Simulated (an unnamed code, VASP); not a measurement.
The cost of calculations on Na2PdSe2

The system is a crystal of composition Na2PdSe2. A relaxation of cell and atoms at the r²SCAN+rVV10 level (10 atoms, 6×6×6 k mesh) finished in 2.9 min in the unnamed code, on 4 threads of an Intel Xeon at 2.7 GHz.

Starting cell: 10 atoms, space group Ibam, edges of 7.663 Å, angles of 133.8°, 67.4° and 133.9°, 23.03 Å³ per atom. Relaxation of cell and atoms, run with the unnamed code. Further output: fields on a grid. Settings: plane waves to 500 eV with PAW; a 6×6×6 k mesh; no spin polarisation. r²SCAN+rVV10 took 2.9 min on 4 threads of an Intel Xeon at 2.7 GHz. Result: relaxed volume 23.00 Å³/atom, no gap.

The cell is the same as at the start above. Single point with forces and stress, computed with VASP 6.6.1. Settings: plane waves to 500 eV with PAW (Na_pv, Pd, Se); a 6×6×6 k mesh; no spin polarisation; PBEsol. Result: no gap, pressure 0.1 GPa, largest force 0.010 eV/Å.

The r²SCAN+rVV10 run was launched with:
    dft run input.yaml --threads 4 --pin off --max-ram 4608MiB --backend cpu --events-out ev --progress --plain --runs-dir out

Times are wall-clock times, each measured once on a shared host, where other jobs can slow it. The unnamed code was a development build of December 2026, and later builds may differ in speed. Results belong to these settings; their convergence is not shown here.
